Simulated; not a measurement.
# C4H7ClGeO at 3 levels of theory: results, times and hardware

C4H7ClGeO (SMILES Cl[CH]1C=CO[CH2][GeH2]1) has 14 atoms, and is taken here as neutral and with spin multiplicity 1. A run at the CCSD(T)/def2-SVP level (155 basis functions) needed 52 s, on 4 threads of an Arm Neoverse V1. Every run below took under a minute.

Neighbour distances include: Ge–C 1.98 to 1.99 Å, C–Cl 1.84 Å, C–O 1.35 to 1.43 Å, C–C 1.35 to 1.50 Å. Single points, computed with an electronic-structure code. Hardware for each run: 4 threads of an Arm Neoverse V1.

| Method | Basis | Energy (hartree) | Correlation energy (hartree) | Wall time | Notes |
| --- | --- | --- | --- | --- | --- |
| MP2 | def2-TZVPP (343 functions) | −2766.65988 | −1.33420 | 13 s | 19 frozen orbitals |
| CCSD(T) | def2-SVP (155 functions) | −2765.81376 | −1.17352 | 52 s | 19 frozen orbitals |

No cost ratio is given, since the runs differ in settings.

Another geometry was used too. Neighbour distances include: Ge–C 1.98 to 1.99 Å, C–Cl 1.80 Å, C–O 1.35 to 1.42 Å, C–C 1.33 to 1.49 Å. Single point, computed with an electronic-structure code. Settings: def2-SVP (155 functions); no search from other starts. r²SCAN-D4 took 2.9 s on 4 threads of an Arm Neoverse V1. Result: energy −2768.27772 hartree.

The CCSD(T)/def2-SVP run was launched with `dft run input.yaml --threads 4 --pin off --max-ram 7830MiB --events-out events.jsonl --progress --plain --runs-dir runs`.

Each time is the wall time of a single run on a shared host, where other jobs can slow it. The program was a development build of December 2026, and later builds may differ in speed. Unless noted, its times include a search for a lower state from other starts. The results hold for the settings shown, and need not be converged.
